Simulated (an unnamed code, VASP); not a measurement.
# Mg7Rh16O32: results and run times by method

The system is a supercell of composition Mg7Rh16O32 with a charge of −2 per cell. A run at the HSE06 level (55 atoms, 1×1×1 k mesh) took 8.3 min in VASP, on one NVIDIA H100 GPU and 4 MPI ranks on an AMD EPYC 7R13 (Zen 3).

Cell: 55 atoms, edges of 8.530 Å, angles of 90°, 11.28 Å³ per atom. Single points with forces and stress, run with VASP 6.6.1. Settings: a 1×1×1 k mesh; no spin polarisation.

| Method | Basis | Largest force (eV/Å) | Wall time | Hardware | Notes |
| --- | --- | --- | --- | --- | --- |
| PBE | PAW (Mg, O, Rh_pv), 520 eV | 0.043 | 5.6 min | 1 MPI rank, Intel Xeon |  |
| r²SCAN | PAW (Mg, O, Rh_pv), 580 eV | 0.131 | 19 min | 1 MPI rank, Intel Xeon |  |
| HSE06 | PAW (Mg, O, Rh_pv), 520 eV | 0.550 | 8.3 min | 1 × NVIDIA H100 + 4 MPI ranks, AMD EPYC 7R13 (Zen 3) | PRECFOCK = Fast |

No ratio to PBE is drawn for r²SCAN or HSE06, since the runs differ in hardware or settings. The times of r²SCAN and HSE06 include a first step with PBE, which took 6.5 min and 2.1 min. A busy host probably lengthened the run of HSE06.

The cell is the same as above. Single points with forces, computed with the unnamed code. Settings: a 1×1×1 k mesh; no spin polarisation. Each one ran with 8 threads of an AMD EPYC 7R43 (Zen 3).

| Method | Basis | Gap (eV) | Largest force (eV/Å) |
| --- | --- | --- | --- |
| PBE | PAW, 420 eV | 0.88 | 0.010 |
| r²SCAN | PAW, 500 eV | 1.29 | 0.204 |
| HSE06 | PAW, 420 eV | 2.80 | 0.620 |

The gap is 1.92 eV wider with HSE06 than with PBE.

Each step of the HSE06 (VASP) run was launched with `mpirun -np 4 vasp_gam > vasp.out`.

Each time is the wall time of a single run on a host shared with other jobs, which makes it rough. Other jobs may have used the GPU too. The unnamed code was a development build of December 2026. Gaps lie between the cell's highest filled and lowest empty level on the k mesh. The 1×1×1 mesh is coarse, and a denser one would cost more. Results belong to these settings; their convergence is not shown here.
